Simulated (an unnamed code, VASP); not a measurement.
What PBE and HSE06 cost for Cs2MnF6

The system is a crystal of composition Cs2MnF6. A run at the HSE06 level (9 atoms, 2×2×2 k mesh) needed 11 min in VASP, with 1 MPI rank on an Intel Xeon Platinum 8488C (Sapphire Rapids).

Starting cell: 9 atoms, space group Fm-3m, edges of 6.299 Å, angles of 60°, 19.64 Å³ per atom. Relaxation of cell and atoms, computed with the unnamed code. Further output: populations. Settings: plane waves to 420 eV with PAW; a 6×6×6 k mesh; spin-polarised; PBE. Result: relaxed volume 21.26 Å³/atom, gap 2.70 eV, net moment 3.00 μB.

Another cell: 9 atoms, space group Fm-3m, edges of 6.039 Å, angles of 60°, 17.30 Å³ per atom. Single point with forces and stress, computed with VASP 6.6.1. Settings: plane waves to 520 eV with PAW (Cs_sv, F, Mn_pv); a 2×2×2 k mesh; no spin polarisation. HSE06 (PRECFOCK = Fast) took 11 min with 1 MPI rank on an Intel Xeon Platinum 8488C (Sapphire Rapids). Result: no gap, pressure 9.5 GPa, largest force 1.532 eV/Å.

The forces show that the atoms are well away from equilibrium. The time of HSE06 includes a first step with PBE, which took 34 s. A busy host probably lengthened the run of HSE06.

Each step of the HSE06 run was launched with:
    mpirun -np 1 vasp_std > vasp.out

Each time is the wall time of a single run on a host shared with other jobs, which makes it rough. The unnamed code was a development build of December 2026. Gaps are read on the k mesh, which can miss the band edges. The 2×2×2 mesh is coarse, and a denser one would cost more. The results hold for the settings shown, and need not be converged.
